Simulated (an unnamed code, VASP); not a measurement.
# The cost of calculations on NaTlS2

The system is a crystal of composition NaTlS2. A run at the HSE06 level (4 atoms, 6×6×2 k mesh) needed 43 min in VASP, with 1 MPI rank on an AMD EPYC (Zen 5).

Cell: 4 atoms, space group P3m1, edges of 4.231, 4.231 and 7.336 Å, angles of 90°, 90° and 120°, 28.43 Å³ per atom. Single points with forces and stress, run with VASP 6.6.1. Settings: no spin polarisation.
- PBE (plane waves to 500 eV with PAW (Na_pv, S, Tl_d); 6×6×2 mesh): 26 s with 1 MPI rank on an AMD EPYC (Zen 5); no gap, pressure 1.3 GPa, largest force 0.181 eV/Å
- r²SCAN (plane waves to 550 eV with PAW (Na_pv, S, Tl_d); 6×6×4 mesh; also fields on a grid): 2.3 min with 1 MPI rank on an AMD EPYC (Zen 5); no gap, pressure −0.1 GPa, largest force 0.043 eV/Å
- HSE06 (plane waves to 400 eV with PAW (Na_pv, S, Tl_d); 6×6×2 mesh): 43 min with 1 MPI rank on an AMD EPYC (Zen 5); gap 0.53 eV, pressure −0.4 GPa, largest force 0.216 eV/Å
- PBE0 (plane waves to 400 eV with PAW (Na_pv, S, Tl_d); 6×6×2 mesh; also fields on a grid): 35 min with 1 MPI rank on an Intel Xeon; gap 1.21 eV, pressure −0.5 GPa, largest force 0.231 eV/Å

No ratio to PBE is drawn for r²SCAN, HSE06 or PBE0, since the runs differ in hardware or settings. The times of r²SCAN, HSE06 and PBE0 include a first step with PBE, which took 37 s, 19 s and 18 s.

Starting cell: 4 atoms, space group P3m1, edges of 4.206, 4.206 and 7.342 Å, angles of 90°, 90° and 120°, 28.12 Å³ per atom. Relaxation of cell and atoms, computed with the unnamed code. Settings: plane waves to 500 eV with PAW; a 6×6×4 k mesh; no spin polarisation; r²SCAN+rVV10. Result: relaxed volume 27.90 Å³/atom, no gap.

Each step of the HSE06 run was launched with `mpirun -np 1 vasp_std > vasp.out`.

Times are wall-clock times, each measured once on a shared host, where other jobs can slow it. The unnamed code was a development build of December 2026. Gaps are read on the k mesh, which can miss the band edges. Results belong to these settings; their convergence is not shown here.
